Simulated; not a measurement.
# What PBE and HSE06 cost for W31CuSe63

The system is a supercell of composition W31CuSe63 with a charge of +1 per cell. A run at the HSE06 level (95 atoms, 1×1×1 shifted k mesh) took 98 s, on one NVIDIA H100 GPU and 4 threads of an AMD EPYC 7R13 (Zen 3), building on an earlier run. Every run below took under five minutes.

Cell: 95 atoms, edges of 13.000, 13.000 and 12.826 Å, angles of 90°, 90° and 120°, 19.76 Å³ per atom. Single points with forces, computed with an electronic-structure code. Settings: no spin polarisation. Hardware for each run: one NVIDIA H100 GPU and 4 threads of an AMD EPYC 7R13 (Zen 3).

| Method | Basis | k mesh | Gap (eV) | Largest force (eV/Å) | Wall time | Notes |
| --- | --- | --- | --- | --- | --- | --- |
| PBE | PAW (an earlier set), 420 eV | 2×2×2 shifted | 0.23 | 0.111 | 30 s | started from an earlier run; also populations and analysis of states |
| r²SCAN | PAW (an earlier set), 500 eV | 1×1×1 shifted | 0.36 | 0.447 | 8.9 s |  |
| HSE06 | PAW (an earlier set), 420 eV | 1×1×1 shifted | 0.68 | 0.635 | 98 s | started from an earlier run; also populations and analysis of states |

No ratio to PBE is drawn for r²SCAN or HSE06, since the runs differ in settings.

Times are wall-clock times, each measured once on a host shared with other jobs, which makes it rough. Other jobs may have used the GPU too. The program was a development build of December 2026, and later builds may differ in speed. Gaps lie between the cell's highest filled and lowest empty level on the k mesh. Results belong to these settings; their convergence is not shown here.
